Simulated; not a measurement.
The cost of calculations on CH6FGeNO

CH6FGeNO (SMILES N[CH2][Ge-]([OH2+])[F]) has 11 atoms, and is taken here as neutral and with spin multiplicity 1. A run at the r²SCAN-D4/def2-SVP level (118 basis functions) needed 6.3 s, on 2 threads of an AMD EPYC (Zen 3). Every run below took under ten seconds.

Neighbour distances include: Ge–F 1.87 Å, Ge–O 2.24 Å, Ge–C 2.12 Å, C–N 1.48 Å. Single points, computed with an electronic-structure code. Each run used 2 threads of an AMD EPYC (Zen 3).

Method     Basis                     Energy (hartree)  Wall time  Notes
r²SCAN-D4  def2-SVP (118 functions)  −2347.96195       6.3 s      no search from other starts
HF         STO-3G (44 functions)     −2318.22396       1.4 s

No cost ratio is given, since the runs differ in settings.

The r²SCAN-D4/def2-SVP run was launched with:
    dft run input.yaml --threads 2 --pin off --max-ram 4350MiB --events-out events.jsonl --progress --plain --runs-dir runs

Each time is the wall time of a single run on a shared host, where other jobs can slow it. The program was a development build of December 2026, and later builds may differ in speed. Unless noted, its times include a search for a lower state from other starts. The results hold for the settings shown, and need not be converged.
